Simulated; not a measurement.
# The cost of calculations on CH3Cl3NTa

CH3Cl3NTa has 9 atoms, and is taken here with a charge of +1 and with spin multiplicity 2. A run at the HSE06-D4/def2-mTZVP level (149 basis functions) took 85 s, on 4 threads of an Arm Neoverse V2. Every run below took under five minutes.

Neighbour distances: Ta–Cl 2.30 Å, Ta–N 1.75 Å, C–N 1.42 Å, C–H 1.09 Å. Single points, computed with an electronic-structure code. Settings: def2-mTZVP (149 functions); unrestricted; core potential. Each run used 4 threads of an Arm Neoverse V2.
- HSE06-D4: 85 s; energy −1531.61161 hartree
- revPBE0-D4 (also forces): 1.7 min; energy −1531.97695 hartree

No ratio is drawn from the two times, since the runs differ in settings.

The HSE06-D4 run was launched with `dft run in.yaml --threads 4 --pin off --events-out ev --progress --plain --max-ram 11315MiB`.

Times are wall-clock times, each measured once on a host shared with other jobs, which makes it rough. The program was a development build of December 2026, and later builds may differ in speed. Unless noted, its times include a search for a lower state from other starts. Results belong to these settings; their convergence is not shown here.
